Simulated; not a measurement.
# How long does PBE0 take for C2H8OSSi?

C2H8OSSi has 13 atoms, and is taken here with a charge of −1 and with spin multiplicity 2. A run at the PBE0/def2-SVPD level (178 basis functions) took 6.6 s, on 2 threads of an Intel Xeon Platinum 8375C (Ice Lake).

Neighbour distances include: Si–S 2.17 Å, Si–O 1.67 Å, Si–C 1.86 to 1.87 Å, S–H 1.35 Å. Single point, computed with an electronic-structure code. Settings: def2-SVPD (178 functions); unrestricted; no search from other starts. PBE0 took 6.6 s on 2 threads of an Intel Xeon Platinum 8375C (Ice Lake). Result: energy −843.24798 hartree.

Another geometry was used too. Neighbour distances include: Si–S 2.14 Å, Si–O 1.65 Å, Si–C 1.86 Å, S–H 1.34 Å. Single point with forces, run with an electronic-structure code. Settings: def2-mTZVPP (156 functions); unrestricted. revPBE-D4 took 4.2 s on 4 threads of an Arm Neoverse V2. Result: energy −843.87047 hartree.

The PBE0/def2-SVPD run was launched with `dft run input.yaml --threads 2 --pin off --max-ram 5220MiB --events-out events.jsonl --progress --plain --runs-dir runs`.

Each time is the wall time of a single run on a host shared with other jobs, which makes it rough. The times of the program are those of a development build of December 2026. Unless noted, its times include a search for a lower state from other starts. Results belong to these settings; their convergence is not shown here.
